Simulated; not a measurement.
# The cost of calculations on C3H7Mg

C3H7Mg has 11 atoms, and is taken here with a charge of +1 and with spin multiplicity 1. A run at the r²SCAN-D4/def2-SVP level (95 basis functions) took 2.0 s, on 2 threads of an Arm Neoverse V2. Every run below took under ten seconds.

Neighbour distances: Mg–C 2.38 to 2.70 Å, C–C 1.34 to 1.49 Å, Mg–H 1.54 Å, C–H 1.09 to 1.10 Å. Single points, computed with an electronic-structure code. Hardware for each run: 2 threads of an Arm Neoverse V2.
- r²SCAN-D4 (def2-SVP, 95 functions; no search from other starts): 2.0 s; energy −318.05727 hartree
- HF (STO-3G, 31 functions): 0.10 s; energy −313.22970 hartree

No ratio is drawn from the two times, since the runs differ in settings.

The r²SCAN-D4/def2-SVP run was launched with `dft run input.yaml --threads 2 --pin off --max-ram 4350MiB --events-out events.jsonl --progress --plain --runs-dir runs`.

Each time is the wall time of a single run on a host shared with other jobs, which makes it rough. The times of the program are those of a development build of December 2026. Unless noted, its times include a search for a lower state from other starts. Results belong to these settings; their convergence is not shown here.
